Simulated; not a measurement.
# Timings for C5H11B: r²SCAN, CCSD(T) and more

C5H11B (SMILES BC1(C)CCC1) has 17 atoms, and is taken here as neutral and with spin multiplicity 1. A run at the CCSD(T)/def2-SVP level (139 basis functions) finished in 17 s, on 2 threads of an Intel Xeon 6975P-C (Granite Rapids). Every run below took under a minute.

Neighbour distances: C–C 1.51 to 1.60 Å, B–C 1.53 Å, C–H 1.10 to 1.12 Å, B–H 1.21 Å. Single points, run with an electronic-structure code. Each one ran with 2 threads of an Intel Xeon 6975P-C (Granite Rapids).

| Method | Basis | Energy (hartree) | Correlation energy (hartree) | Wall time | Notes |
| --- | --- | --- | --- | --- | --- |
| MP2 | def2-TZVPP (340 functions) | −221.41776 | −0.97185 | 11 s | 6 frozen orbitals |
| CCSD(T) | def2-SVP (139 functions) | −221.11191 | −0.90122 | 17 s | 6 frozen orbitals |

No ratio is drawn from the two times, since the runs differ in settings.

Another geometry was used too. Neighbour distances: C–C 1.52 to 1.57 Å, B–C 1.57 Å, C–H 1.09 Å, B–H 1.17 Å. Single point, run with an electronic-structure code. Settings: def2-SVP (139 functions); no search from other starts. r²SCAN-D4 took 1.7 s on 2 threads of an Intel Xeon 6975P-C (Granite Rapids). Result: energy −221.63732 hartree, HOMO–LUMO gap 5.01 eV.

The CCSD(T)/def2-SVP run was launched with `dft run input.yaml --threads 2 --pin off --max-ram 5220MiB --events-out events.jsonl --progress --plain --runs-dir runs`.

Times are wall-clock times, each measured once on a shared host, where other jobs can slow it. The times of the program are those of a development build of December 2026. Unless noted, its times include a search for a lower state from other starts. Results belong to these settings; their convergence is not shown here.
